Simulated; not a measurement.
# What LDA and revPBE0 cost for C2H3BrSi

C2H3BrSi has 7 atoms, and is taken here with a charge of −1 and with spin multiplicity 2. A run at the revPBE0-D3(BJ)-ATM/def2-TZVPP level (194 basis functions) needed 14 s, on 2 threads of an Arm Neoverse V2. Every run below took under a minute.

Neighbour distances include: C–Br 1.86 Å, Si–C 1.80 to 1.82 Å, C–C 1.32 Å, Si–H 1.48 Å. Single point with forces, run with an electronic-structure code. Settings: def2-TZVPP (194 functions); unrestricted. revPBE0-D3(BJ)-ATM took 14 s on 2 threads of an Arm Neoverse V2. Result: energy −2941.34848 hartree.

Another geometry was used too. Neighbour distances include: C–Br 1.89 Å, Si–C 1.73 to 1.92 Å, C–C 1.32 Å, Si–H 1.10 Å. No bond of normal length joins C2H2BrSi and H, which come within 1.93 Å. The geometry need not be a minimum. Single point with forces, computed with an electronic-structure code. Settings: ANO-RCC-VTZP (179 functions); restricted open-shell. LDA took 12 s on 2 threads of an Arm Neoverse V2. Result: energy −2968.59894 hartree.

The revPBE0-D3(BJ)-ATM/def2-TZVPP run was launched with `dft run in.yaml --threads 2 --pin off --events-out ev --progress --plain --max-ram 4352MiB`.

Each time is the wall time of a single run on a host shared with other jobs, which makes it rough. The times of the program are those of a development build of December 2026. Unless noted, its times include a search for a lower state from other starts. The results hold for the settings shown, and need not be converged.
